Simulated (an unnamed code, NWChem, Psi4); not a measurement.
# The cost of calculations on RbI

RbI (SMILES [Rb][I]) has 2 atoms, and is taken here as neutral and with spin multiplicity 1. A run at the full CI/STO-3G level (49 basis functions) needed 6.9 s in the unnamed code, on 1 thread of an Arm Neoverse V1.

Neighbour distances: Rb–I 3.18 Å. Single points, computed with the unnamed code.

| Method | Basis | Energy (hartree) | Correlation energy (hartree) | HOMO–LUMO gap (eV) | Wall time | Hardware | Notes |
| --- | --- | --- | --- | --- | --- | --- | --- |
| BLYP | def2-TZVPP (90 functions) | −321.79699 | – | 2.19 | 7.8 s | 1 thread, Arm Neoverse V1 | core potential |
| PBE | def2-TZVPP (90 functions) | −321.86980 | – | 2.39 | 5.7 s | 1 thread, Arm Neoverse V1 | core potential |
| r²SCAN | def2-TZVPP (90 functions) | −322.01857 | – | 3.28 | 13 s | 1 thread, Arm Neoverse V1 | core potential |
| HF | def2-TZVPP (90 functions) | −320.55616 | – | 7.29 | 1.9 s | 1 thread, Arm Neoverse V1 | core potential |
| B3LYP | def2-TZVPP (90 functions) | −321.99648 | – | 3.41 | 7.5 s | 1 thread, Arm Neoverse V1 | core potential |
| HSE06 | def2-TZVPP (90 functions) | −321.89581 | – | 3.22 | 7.8 s | 1 thread, Arm Neoverse V1 | core potential |
| PBE0 | def2-TZVPP (90 functions) | −321.89892 | – | 3.90 | 7.8 s | 1 thread, Arm Neoverse V1 | core potential |
| B2PLYP | def2-TZVPP (90 functions) | −321.64539 | – | – | 11 s | 1 thread, Arm Neoverse V1 | 4 frozen orbitals; core potential |
| MP2 | def2-TZVPP (90 functions) | −321.15036 | −0.59419 | – | 2.2 s | 1 thread, Arm Neoverse V1 | 4 frozen orbitals; core potential |
| RPA@PBE | def2-TZVPP (90 functions) | −321.32108 | −0.77710 | – | 9.9 s | 1 thread, Arm Neoverse V1 | 4 frozen orbitals; core potential |
| MRCISD+Q(6,4) | def2-mTZVP (69 functions) | −320.71150 | – | – | 5.4 s | 1 thread, AMD EPYC 9B45 (Zen 5) | core potential |
| CCSD(T) | def2-TZVPP (90 functions) | −321.14317 | −0.58701 | – | 11 s | 1 thread, Arm Neoverse V1 | 4 frozen orbitals; core potential |
| CCSDT | STO-3G (49 functions) | −9758.47237 | −0.02187 | – | 1.8 s | 1 thread, Arm Neoverse V1 | 32 frozen orbitals |
| CCSDT(Q) | STO-3G (49 functions) | −9758.47236 | −0.02186 | – | 2.1 s | 1 thread, Arm Neoverse V1 | 32 frozen orbitals |
| CCSDTQ | STO-3G (49 functions) | −9758.47235 | −0.02186 | – | 66 s | 1 thread, Arm Neoverse V1 | 32 frozen orbitals |
| full CI | STO-3G (49 functions) | −9758.47235 | – | – | 6.9 s | 1 thread, Arm Neoverse V1 | 32 frozen orbitals |

On like hardware and at like settings, B2PLYP/def2-TZVPP took about 1.4 times as long as BLYP/def2-TZVPP, MP2/def2-TZVPP about 0.28 times and RPA@PBE/def2-TZVPP about 1.3 times. A ratio under one can come from fewer iterations or a quieter host. No ratio to BLYP/def2-TZVPP is drawn for some of the others, since the runs differ in hardware or settings. MP2/def2-TZVPP gives 101 % of the correlation energy of CCSD(T)/def2-TZVPP.

The geometry is the same as above. Single points, computed with Psi4 1.11. Settings: def2-TZVPP (90 functions); core potential.

| Method | Energy (hartree) | Correlation energy (hartree) | HOMO–LUMO gap (eV) | Dipole (D) | Hardware | Notes |
| --- | --- | --- | --- | --- | --- | --- |
| revPBE | −321.95044 | – | 2.28 | 11.06 | 1 thread, Intel Xeon Platinum 8259CL (Cascade Lake) |  |
| TPSS | −321.77701 | – | 2.56 | 11.29 | 1 thread, Intel Xeon Platinum 8259CL (Cascade Lake) |  |
| HF | −320.55616 | – | 7.29 | 12.16 | 1 thread, AMD EPYC 7R43 (Zen 3) | also forces |
| ωB97X-V | −321.86944 | – | 7.13 | 11.85 | 1 thread, Intel Xeon Platinum 8259CL (Cascade Lake) |  |
| DSD-PBEP86 | −321.47907 | – | – | – | 1 thread, Intel Xeon Platinum 8259CL (Cascade Lake) | 4 frozen orbitals; density fitting for correlation |
| MP2 | −321.15036 | −0.59419 | – | – | 1 thread, AMD EPYC 7R43 (Zen 3) | 4 frozen orbitals |
| MP3 | −321.12300 | −0.56684 | – | – | 1 thread, Intel Xeon Platinum 8259CL (Cascade Lake) | 4 frozen orbitals |
| CCSD(T) | −321.14317 | −0.58701 | – | – | 1 thread, Intel Xeon Platinum 8259CL (Cascade Lake) | 4 frozen orbitals |

MP2 gives 101 % of the correlation energy of CCSD(T).

The geometry is the same as above. Single points, run with NWChem 7.3.0. Settings: def2-TZVPP (90 functions); core potential. Hardware for each run: 1 thread of an Intel Xeon Platinum 8488C (Sapphire Rapids).

| Method | Energy (hartree) | Correlation energy (hartree) | HOMO–LUMO gap (eV) | Dipole (D) | Notes |
| --- | --- | --- | --- | --- | --- |
| PBE | −321.86980 | – | 2.39 | 11.05 | also forces |
| r²SCAN | −322.01858 | – | – | – | also forces |
| HF | −320.55616 | – | 7.29 | 12.16 | also forces |
| B3LYP | −321.99648 | – | 3.41 | 11.38 | also forces |
| B2PLYP | −321.64539 | – | – | – | 4 frozen orbitals |
| MP2 | −321.15036 | −0.59419 | – | – | 4 frozen orbitals; also forces |
| CCSD(T) | −321.14317 | −0.58701 | – | – | 4 frozen orbitals |

MP2 gives 101 % of the correlation energy of CCSD(T).

Neighbour distances at the start: Rb–I 3.23 Å. Geometry optimisations, computed with the unnamed code. Settings: def2-TZVPP (90 functions); core potential. Each run used 2 threads of an Intel Xeon Platinum 8488C (Sapphire Rapids).

| Method | Energy (hartree) | Dipole (D) | Wall time | Notes |
| --- | --- | --- | --- | --- |
| PBE-D4 | −321.87103 | 11.33 | 3.2 s |  |
| r²SCAN-D4 | −322.01906 | 12.00 | 5.5 s |  |
| B3LYP-D4 | −321.99854 | 11.77 | 5.9 s |  |
| B2PLYP | −321.64574 | – | 12 s | 4 frozen orbitals |

No ratio to PBE-D4 is drawn for r²SCAN-D4, B3LYP-D4 or B2PLYP, because of possibly different numbers of steps.

The full CI/STO-3G run was launched with `dft run molecule.yaml --threads 1 --pin off --max-ram 2610MiB --events-out events.jsonl --progress --plain --runs-dir runs`.

Times are wall-clock times, each measured once on a shared host, where other jobs can slow it. The times of the unnamed code are those of a development build of December 2026. Unless noted, its times include a search for a lower state from other starts. Results belong to these settings; their convergence is not shown here.
